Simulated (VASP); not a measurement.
# Timings for SrAuH: RPBE and r²SCAN

The system is a crystal of composition SrAuH. A run at the r²SCAN level (6 atoms, 7×7×4 k mesh) finished in 9.7 min in VASP, with 1 MPI rank on an Intel Xeon Platinum 8481C (Sapphire Rapids). Every run below took under ten minutes.

Cell: 6 atoms, space group P4/nmm, edges of 3.920, 3.920 and 7.577 Å, angles of 90°, 19.40 Å³ per atom. Single point with forces and stress, computed with VASP 6.6.1. Settings: plane waves to 520 eV with PAW (Au, H, Sr_sv); a 7×7×4 k mesh; no spin polarisation. r²SCAN took 9.7 min with 1 MPI rank on an Intel Xeon Platinum 8481C (Sapphire Rapids). Result: gap 0.82 eV, pressure 9.5 GPa, largest force 1.440 eV/Å.

The forces show that the atoms are well away from equilibrium. The time of r²SCAN includes a first step with PBE, which took 2.8 min.

Another cell: 6 atoms, space group P4/nmm, edges of 3.923, 3.923 and 7.583 Å, angles of 90°, 19.45 Å³ per atom. Single point with forces and stress, computed with VASP 6.6.1. Settings: plane waves to 520 eV with PAW (Au, H, Sr_sv); a 7×7×4 k mesh; no spin polarisation. RPBE took 82 s with 1 MPI rank on an Intel Xeon Platinum 8375C (Ice Lake). Result: gap 0.63 eV, pressure 12.4 GPa, largest force 1.482 eV/Å.

The forces show that the atoms are well away from equilibrium.

Each step of the r²SCAN run was launched with `mpirun -np 1 vasp_std > vasp.out`.

Each time is the wall time of a single run on a host shared with other jobs, which makes it rough. Gaps are read on the k mesh, which can miss the band edges. Results belong to these settings; their convergence is not shown here.
